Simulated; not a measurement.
# How long does r²SCAN take for TiBr3?

The system is a crystal of composition TiBr3. A relaxation of cell and atoms at the r²SCAN level (8 atoms, 4×4×4 k mesh) took 2.6 min, on 1 thread of an Arm Neoverse V2. Every run below took under five minutes.

Starting cell: 8 atoms, space group Pm-3n, edges of 6.115 Å, angles of 90°, 28.59 Å³ per atom. Relaxations of cell and atoms, computed with an electronic-structure code. Further output: populations. Settings: a 4×4×4 k mesh; spin-polarised.

| Method | Basis | Relaxed volume (Å³/atom) | Gap (eV) | Net moment (μB) | Wall time | Hardware |
| --- | --- | --- | --- | --- | --- | --- |
| PBE | PAW, 420 eV | 24.07 | none | 3.50 | 39 s | 1 thread, Intel Xeon 6975P-C (Granite Rapids) |
| r²SCAN | PAW, 500 eV | 24.01 | none | 3.50 | 2.6 min | 1 thread, Arm Neoverse V2 |

No ratio is drawn from the two times, since the runs differ in hardware and settings.

The r²SCAN run was launched with `dft run input.yaml --threads 1 --pin off --max-ram 3072MiB --backend cpu --events-out ev --progress --plain --runs-dir out`.

Each time is the wall time of a single run on a host shared with other jobs, which makes it rough. The times of the program are those of a development build of December 2026. Some runs may not have reached the lowest state. Results belong to these settings; their convergence is not shown here.
